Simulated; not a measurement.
# CuPbF: results and run times by method

The system is a crystal of composition CuPbF. A relaxation of cell and atoms at the r²SCAN level (6 atoms, 8×8×4 k mesh) took 90 s, on 2 threads of an AMD EPYC 9R45 (Zen 5), building on an earlier run. Every run below took under ten minutes.

Starting cell: 6 atoms, space group P4/nmm, edges of 3.846, 3.846 and 6.773 Å, angles of 90°, 16.70 Å³ per atom. Relaxation of cell and atoms, run with an electronic-structure code. Further output: DOS, Bader charges, populations and fields on a grid. Settings: plane waves to 500 eV with PAW; an 8×8×4 k mesh; no spin polarisation; started from an earlier run. r²SCAN took 90 s on 2 threads of an AMD EPYC 9R45 (Zen 5). Result: relaxed volume 17.41 Å³/atom, no gap.

The starting cell is the same as at the start above. Relaxation of the atoms, computed with an electronic-structure code. Further output: DOS, Bader charges, populations and fields on a grid. Settings: plane waves to 420 eV with PAW; a 6×6×4 k mesh; noncollinear spin; started from an earlier run. PBEsol took 5.5 min on 2 threads of an Arm Neoverse V2. Result: no gap.

The r²SCAN run was launched with `dft run input.yaml --threads 2 --pin off --max-ram 2560MiB --backend cpu --events-out ev --progress --plain --runs-dir out`.

Each time is the wall time of a single run on a host shared with other jobs, which makes it rough. The times of the program are those of a development build of December 2026. Some runs may not have reached the lowest state. The results hold for the settings shown, and need not be converged.
